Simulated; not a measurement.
# How long does CCSD(T) take for CH7ClOSi?

CH7ClOSi has 11 atoms, and is taken here as neutral and with spin multiplicity 1. A run at the CCSD(T)/def2-TZVPP level (244 basis functions) finished in 1.9 min, on 4 threads of an Arm Neoverse V1. Every run below took under five minutes.

Neighbour distances include: Si–Cl 2.08 Å, Si–O 1.82 Å, C–O 1.42 Å, Si–H 1.48 to 1.72 Å. The geometry comes from a search for a transition state. Single points, computed with an electronic-structure code. Each run used 4 threads of an Arm Neoverse V1.

| Method | Basis | Energy (hartree) | Correlation energy (hartree) | HOMO–LUMO gap (eV) | Wall time | Notes |
| --- | --- | --- | --- | --- | --- | --- |
| BLYP-D4 | def2-TZVPP (244 functions) | −867.24212 | – | – | 1.9 s |  |
| PBE-D4 | def2-TZVPP (244 functions) | −866.80519 | – | – | 1.9 s |  |
| B97M-V | def2-TZVPP (244 functions) | −867.06066 | – | – | 9.0 s |  |
| r²SCAN-D4 | def2-TZVPP (244 functions) | −867.16048 | – | – | 3.7 s |  |
| HF | STO-3G (35 functions) | −855.40591 | – | – | 0.15 s |  |
| B3LYP-D4 | def2-TZVPP (244 functions) | −867.33317 | – | – | 2.5 s |  |
| PBE0-D4 | def2-TZVPP (244 functions) | −866.87658 | – | 7.95 | 2.9 s |  |
| ωB97M-V | def2-TZVPP (244 functions) | −867.17063 | – | – | 8.0 s |  |
| B2PLYP | def2-TZVPP (244 functions) | −866.93193 | – | – | 4.8 s | 12 frozen orbitals |
| MP2 | def2-QZVPP (464 functions) | −866.13050 | −0.84162 | – | 20 s | 12 frozen orbitals |
| RPA@PBE | def2-TZVPP (244 functions) | −866.51376 | −1.31063 | – | 4.5 s | 12 frozen orbitals |
| CCSD(T) | def2-TZVPP (244 functions) | −866.12122 | −0.86042 | – | 1.9 min | 12 frozen orbitals |

At the same numerical settings on the same kind of machine, B2PLYP/def2-TZVPP took about 2.5 times as long as PBE-D4/def2-TZVPP, RPA@PBE/def2-TZVPP about 2.3 times and CCSD(T)/def2-TZVPP about 58 times. No ratio to PBE-D4/def2-TZVPP is drawn for MP2/def2-QZVPP, since the runs differ in settings.

The CCSD(T)/def2-TZVPP run was launched with `dft run in.yaml --threads 4 --pin off --events-out ev --progress --plain --max-ram 9574MiB`.

Times are wall-clock times, each measured once on a host shared with other jobs, which makes it rough. The times of the program are those of a development build of December 2026. Unless noted, its times include a search for a lower state from other starts. Results belong to these settings; their convergence is not shown here.
